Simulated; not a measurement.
# How long does r²SCAN take for WF5?

The system is a crystal of composition WF5. A relaxation of cell and atoms at the r²SCAN level (12 atoms, 6×6×2 k mesh) finished in 6.0 min, on 1 thread of an Arm Neoverse V2. Every run below took under ten minutes.

Starting cell: 12 atoms, space group Cmcm, edges of 5.806, 5.806 and 8.556 Å, angles of 90°, 90° and 143.9°, 14.17 Å³ per atom. Relaxations of cell and atoms, computed with an electronic-structure code. Further output: populations. Settings: a 6×6×2 k mesh; spin-polarised.

| Method | Basis | Relaxed volume (Å³/atom) | Gap (eV) | Net moment (μB) | Wall time | Hardware |
| --- | --- | --- | --- | --- | --- | --- |
| PBE | PAW, 420 eV | 14.45 | none | 2.00 | 2.1 min | 1 thread, Intel Xeon 6975P-C (Granite Rapids) |
| r²SCAN | PAW, 500 eV | 13.56 | none | 2.00 | 6.0 min | 1 thread, Arm Neoverse V2 |

No cost ratio is given, since the runs differ in hardware and settings.

The r²SCAN run was launched with `dft run input.yaml --threads 1 --pin off --max-ram 3072MiB --backend cpu --events-out ev --progress --plain --runs-dir out`.

Each time is the wall time of a single run on a shared host, where other jobs can slow it. The times of the program are those of a development build of December 2026. Some runs may not have reached the lowest state. Results belong to these settings; their convergence is not shown here.
